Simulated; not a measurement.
# Timings for C2H8AlB: PBEsol, B2PLYP and more

C2H8AlB (SMILES B[CH2][AlH][CH3]) has 12 atoms, and is taken here as neutral and with spin multiplicity 3, which need not be its ground state. A run at the B2PLYP/def2-SVPD level (148 basis functions) took 23 s, on 2 threads of an AMD EPYC 9R45 (Zen 5). Every run below took under a minute.

Neighbour distances include: Al–C 1.95 to 1.99 Å, B–C 1.51 Å, Al–H 1.59 Å, C–H 1.09 to 1.10 Å. Single points, computed with an electronic-structure code. Settings: unrestricted. Each run used 2 threads of an AMD EPYC 9R45 (Zen 5).
- PBEsol (x2c-TZVPPall, 247 functions): 7.5 s; energy −347.36251 hartree
- B97M-V (def2-mTZVPP, 119 functions): 6.5 s; energy −348.12709 hartree
- B2PLYP (def2-SVPD, 148 functions; 8 frozen orbitals; also forces): 23 s; energy −347.72280 hartree

No ratio to PBEsol/x2c-TZVPPall is drawn for B97M-V/def2-mTZVPP or B2PLYP/def2-SVPD, since the runs differ in settings.

Another geometry was used too. Neighbour distances include: Al–C 1.96 to 2.00 Å, B–C 1.52 Å, Al–H 1.59 Å, C–H 1.10 Å. Single point, run with an electronic-structure code. Settings: def2-TZVPD (226 functions); unrestricted. PBE0 took 31 s on 1 thread of an Intel Xeon 6975P-C (Granite Rapids). Result: energy −347.92328 hartree.

The B2PLYP/def2-SVPD run was launched with `dft run in.yaml --threads 2 --pin off --events-out ev --progress --plain --max-ram 4352MiB`.

Times are wall-clock times, each measured once on a shared host, where other jobs can slow it. The program was a development build of December 2026, and later builds may differ in speed. Unless noted, its times include a search for a lower state from other starts. Results belong to these settings; their convergence is not shown here.
